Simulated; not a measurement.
# What r²SCAN and CCSD(T) cost for C5H7B2FO

C5H7B2FO (SMILES CC1=CBOC=CB1F) has 16 atoms, and is taken here as neutral and with spin multiplicity 1. A run at the CCSD(T)/def2-SVP level (161 basis functions) finished in 50 s, on 4 threads of an Arm Neoverse V2. Every run below took under a minute.

Neighbour distances include: C–O 1.34 Å, B–F 1.36 Å, B–O 1.39 Å, C–C 1.36 to 1.51 Å. Single points, computed with an electronic-structure code. Each one ran with 4 threads of an Arm Neoverse V2.
- MP2 (def2-TZVPP, 377 functions; 9 frozen orbitals): 11 s; energy −418.80197 hartree, correlation energy −1.46025 hartree
- CCSD(T) (def2-SVP, 161 functions; 9 frozen orbitals): 50 s; energy −418.14563 hartree, correlation energy −1.28141 hartree

No ratio is drawn from the two times, since the runs differ in settings.

Another geometry was used too. Neighbour distances include: C–O 1.33 Å, B–F 1.34 Å, B–O 1.35 Å, C–C 1.34 to 1.50 Å. Single point, computed with an electronic-structure code. Settings: def2-SVP (161 functions); no search from other starts. r²SCAN-D4 took 1.9 s on 4 threads of an Arm Neoverse V2. Result: energy −419.05774 hartree.

The CCSD(T)/def2-SVP run was launched with `dft run input.yaml --threads 4 --pin off --max-ram 7830MiB --events-out events.jsonl --progress --plain --runs-dir runs`.

Times are wall-clock times, each measured once on a shared host, where other jobs can slow it. The program was a development build of December 2026, and later builds may differ in speed. Unless noted, its times include a search for a lower state from other starts. The results hold for the settings shown, and need not be converged.
